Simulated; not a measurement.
# C4H9GeNSi: results and run times by method

C4H9GeNSi (SMILES [SiH3]c1cc[n]([GeH3])c1) has 16 atoms, and is taken here as neutral and with spin multiplicity 1. A run at the CCSD(T)/def2-SVP level (165 basis functions) needed 2.7 min, on 2 threads of an Intel Xeon at 2.5 GHz (Skylake/Cascade Lake).

Neighbour distances include: Ge–N 1.87 Å, Si–C 1.86 Å, C–N 1.37 to 1.38 Å, C–C 1.37 to 1.43 Å. Single points, run with an electronic-structure code. Each run used 2 threads of an Intel Xeon at 2.5 GHz (Skylake/Cascade Lake).
- MP2 (def2-TZVPP, 371 functions; 19 frozen orbitals): 57 s; energy −2576.76714 hartree, correlation energy −1.23085 hartree
- CCSD(T) (def2-SVP, 165 functions; 19 frozen orbitals): 2.7 min; energy −2576.06045 hartree, correlation energy −1.12089 hartree

No ratio is drawn from the two times, since the runs differ in settings.

Another geometry was used too. Neighbour distances include: Ge–N 1.83 Å, Si–C 1.87 Å, C–N 1.37 Å, C–C 1.36 to 1.42 Å. Single point, computed with an electronic-structure code. Settings: def2-SVP (165 functions); no search from other starts. r²SCAN-D4 took 7.5 s on 2 threads of an Intel Xeon at 2.5 GHz (Skylake/Cascade Lake). Result: energy −2578.41129 hartree, HOMO–LUMO gap 5.31 eV.

The CCSD(T)/def2-SVP run was launched with `dft run input.yaml --threads 2 --pin off --max-ram 5220MiB --events-out events.jsonl --progress --plain --runs-dir runs`.

Each time is the wall time of a single run on a shared host, where other jobs can slow it. The program was a development build of December 2026, and later builds may differ in speed. Unless noted, its times include a search for a lower state from other starts. Results belong to these settings; their convergence is not shown here.
